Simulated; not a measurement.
# The cost of calculations on TiIn16O24

The system is a supercell of composition TiIn16O24 with a charge of +3 per cell. A run at the r²SCAN level (41 atoms, 1×1×1 shifted k mesh) took 12 s, on 8 threads of an Intel Xeon 6975P-C (Granite Rapids). Every run below took under a minute.

Cell: 41 atoms, edges of 8.910 Å, angles of 109.5°, 13.28 Å³ per atom. Single points with forces, run with an electronic-structure code. Settings: a 1×1×1 shifted k mesh; spin-polarised; total moment held. Hardware for each run: 8 threads of an Intel Xeon 6975P-C (Granite Rapids).

| Method | Basis | Gap (eV) | Largest force (eV/Å) | Net moment (μB) | Wall time |
| --- | --- | --- | --- | --- | --- |
| LDA | PAW (an earlier set), 420 eV | 0.46 | – | 1.00 | 7.1 s |
| PBE | PAW (an earlier set), 550 eV | 0.74 | 0.016 | 1.00 | 9.6 s |
| r²SCAN | PAW (an earlier set), 500 eV | 1.25 | 0.233 | 1.00 | 12 s |

No ratio to PBE is drawn for r²SCAN, since the runs differ in settings.

The r²SCAN run was launched with `dft run input.yaml --threads 8 --pin off --max-ram 18841MiB --backend cpu --events-out ev --progress --plain --runs-dir out`.

Times are wall-clock times, each measured once on a shared host, where other jobs can slow it. The program was a development build of December 2026, and later builds may differ in speed. With spin, its times can include a search for a lower state. Gaps lie between the cell's highest filled and lowest empty level on the k mesh. The 1×1×1 mesh is coarse, and a denser one would cost more. Some runs may not have reached the lowest state. Results belong to these settings; their convergence is not shown here.
